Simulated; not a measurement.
# What MP2 and CCSD(T) cost for NHSOF

NHSOF has 5 atoms, and is taken here with a charge of −1 and with spin multiplicity 1. A run at the CCSD(T)/def2-SVPD level (101 basis functions) finished in 33 s, on 1 thread of an AMD EPYC (Zen 3). Every run below took under a minute.

Neighbour distances: N–S 1.66 Å, N–O 1.28 Å, N–H 1.04 Å. No bond of normal length joins F and NHSO, which come within 2.06 Å. Single points, run with an electronic-structure code. Each one ran with 1 thread of an AMD EPYC (Zen 3).
- MP2 (def2-TZVPPD, 185 functions; 8 frozen orbitals): 17 s; energy −627.78885 hartree, correlation energy −0.93931 hartree
- CCSD(T) (def2-SVPD, 101 functions; 8 frozen orbitals): 33 s; energy −627.25407 hartree, correlation energy −0.80919 hartree

No cost ratio is given, since the runs differ in settings.

The CCSD(T)/def2-SVPD run was launched with `dft run input.yaml --threads 1 --pin off --max-ram 2610MiB --events-out events.jsonl --progress --plain --runs-dir runs`.

Each time is the wall time of a single run on a shared host, where other jobs can slow it. The program was a development build of December 2026, and later builds may differ in speed. Unless noted, its times include a search for a lower state from other starts. Results belong to these settings; their convergence is not shown here.
